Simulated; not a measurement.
# C3H8BP at 2 levels of theory: results, times and hardware

C3H8BP (SMILES C=C(C)BP) has 13 atoms, and is taken here as neutral and with spin multiplicity 3, which need not be its ground state. A run at the PBE0/def2-QZVPD level (592 basis functions) finished in 92 s, on 4 threads of an Arm Neoverse V2. Every run below took under five minutes.

Neighbour distances include: B–P 1.87 Å, C–C 1.34 to 1.51 Å, B–C 1.55 Å, P–H 1.38 Å. Single point, run with an electronic-structure code. Settings: def2-QZVPD (592 functions); unrestricted. PBE0 took 92 s on 4 threads of an Arm Neoverse V2. Result: energy −484.94803 hartree.

Another geometry was used too. Neighbour distances include: B–P 1.87 Å, C–C 1.34 to 1.50 Å, B–C 1.55 Å, P–H 1.38 Å. Single point, run with an electronic-structure code. Settings: def2-SVP (114 functions); unrestricted; no search from other starts. r²SCAN-D4 took 3.6 s on 2 threads of an Intel Xeon at 2.7 GHz. Result: energy −484.85641 hartree.

The PBE0/def2-QZVPD run was launched with `dft run input.yaml --threads 4 --pin off --max-ram 10800MiB --backend cpu --events-out ev --progress --plain --runs-dir out`.

Each time is the wall time of a single run on a shared host, where other jobs can slow it. The program was a development build of December 2026, and later builds may differ in speed. Unless noted, its times include a search for a lower state from other starts. Results belong to these settings; their convergence is not shown here.
